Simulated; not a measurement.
# LiAlSi3H8: results and run times by method

LiAlSi3H8 has 13 atoms, and is taken here as neutral and with spin multiplicity 1. A run at the r²SCAN-D4/def2-SVP level (121 basis functions) needed 3.6 s, on 2 threads of an Intel Xeon at 2.7 GHz.

Neighbour distances include: Si–Si 2.32 to 2.33 Å, Al–Si 2.44 to 2.51 Å, Li–Si 2.69 Å, Li–Al 2.83 Å. Single points, computed with an electronic-structure code. Each run used 2 threads of an Intel Xeon at 2.7 GHz.

| Method | Basis | Energy (hartree) | Wall time | Notes |
| --- | --- | --- | --- | --- |
| r²SCAN-D4 | def2-SVP (121 functions) | −1122.63121 | 3.6 s | no search from other starts |
| HF | STO-3G (49 functions) | −1107.70330 | 0.55 s |  |

No cost ratio is given, since the runs differ in settings.

The r²SCAN-D4/def2-SVP run was launched with `dft run input.yaml --threads 2 --pin off --max-ram 4350MiB --events-out events.jsonl --progress --plain --runs-dir runs`.

Each time is the wall time of a single run on a shared host, where other jobs can slow it. The program was a development build of December 2026, and later builds may differ in speed. Unless noted, its times include a search for a lower state from other starts. The results hold for the settings shown, and need not be converged.
